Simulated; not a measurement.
# Timings for CH2ClSi: HF and r²SCAN

CH2ClSi has 5 atoms, and is taken here with a charge of +1 and with spin multiplicity 1. A run at the r²SCAN-D4/def2-SVP level (60 basis functions) needed 0.68 s, on 2 threads of an Arm Neoverse V2. Every run below took under ten seconds.

Neighbour distances: C–Cl 1.75 Å, Si–C 1.79 Å, Cl–H 1.30 Å, C–H 1.08 Å. Single points, run with an electronic-structure code. Each one ran with 2 threads of an Arm Neoverse V2.

| Method | Basis | Energy (hartree) | Wall time | Notes |
| --- | --- | --- | --- | --- |
| r²SCAN-D4 | def2-SVP (60 functions) | −788.21171 | 0.68 s | no search from other starts |
| HF | STO-3G (25 functions) | −778.33730 | 0.06 s |  |

No ratio is drawn from the two times, since the runs differ in settings.

The r²SCAN-D4/def2-SVP run was launched with `dft run input.yaml --threads 2 --pin off --max-ram 4350MiB --events-out events.jsonl --progress --plain --runs-dir runs`.

Times are wall-clock times, each measured once on a host shared with other jobs, which makes it rough. The times of the program are those of a development build of December 2026. Unless noted, its times include a search for a lower state from other starts. Results belong to these settings; their convergence is not shown here.
